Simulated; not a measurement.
# Timings for BeCN2: PBE and r²SCAN

The system is a crystal of composition BeCN2. A relaxation of cell and atoms at the r²SCAN level (8 atoms, 8×8×8 k mesh) took 58 s, on 1 thread of an Arm Neoverse V2. Every run below took under five minutes.

Starting cell: 8 atoms, space group I-42d, edges of 4.390 Å, angles of 129.2°, 129.2° and 74.7°, 6.18 Å³ per atom. Relaxations of cell and atoms, run with an electronic-structure code. Settings: an 8×8×8 k mesh; no spin polarisation.
- PBE (plane waves to 420 eV with PAW): 74 s on 1 thread of an Intel Xeon at 2.5 GHz (Skylake/Cascade Lake); relaxed volume 6.19 Å³/atom, gap 3.86 eV
- r²SCAN (plane waves to 500 eV with PAW): 58 s on 1 thread of an Arm Neoverse V2; relaxed volume 6.10 Å³/atom, gap 4.35 eV

No cost ratio is given, since the runs differ in hardware and settings.

The r²SCAN run was launched with `dft run input.yaml --threads 1 --pin off --max-ram 2560MiB --backend cpu --events-out ev --progress --plain --runs-dir out`.

Times are wall-clock times, each measured once on a host shared with other jobs, which makes it rough. The program was a development build of December 2026, and later builds may differ in speed. Gaps are read on the k mesh, which can miss the band edges. The results hold for the settings shown, and need not be converged.
